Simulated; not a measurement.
# What HF and r²SCAN cost for BSiPH3

BSiPH3 (SMILES [SiH2+]B=P) has 6 atoms, and is taken here with a charge of +1 and with spin multiplicity 1. A run at the r²SCAN-D4/def2-SVP level (65 basis functions) needed 0.68 s, on 2 threads of an Intel Xeon Platinum 8375C (Ice Lake). Every run below took under ten seconds.

Neighbour distances: B–P 1.67 Å, B–Si 1.89 Å, P–H 1.38 Å, Si–H 1.46 to 1.47 Å. Single points, computed with an electronic-structure code. Hardware for each run: 2 threads of an Intel Xeon Platinum 8375C (Ice Lake).

| Method | Basis | Energy (hartree) | HOMO–LUMO gap (eV) | Wall time | Notes |
| --- | --- | --- | --- | --- | --- |
| r²SCAN-D4 | def2-SVP (65 functions) | −656.80784 | 2.30 | 0.68 s | no search from other starts |
| HF | STO-3G (26 functions) | −648.32129 | – | 0.08 s |  |

No ratio is drawn from the two times, since the runs differ in settings.

The r²SCAN-D4/def2-SVP run was launched with `dft run input.yaml --threads 2 --pin off --max-ram 4350MiB --events-out events.jsonl --progress --plain --runs-dir runs`.

Times are wall-clock times, each measured once on a shared host, where other jobs can slow it. The program was a development build of December 2026, and later builds may differ in speed. Unless noted, its times include a search for a lower state from other starts. Results belong to these settings; their convergence is not shown here.
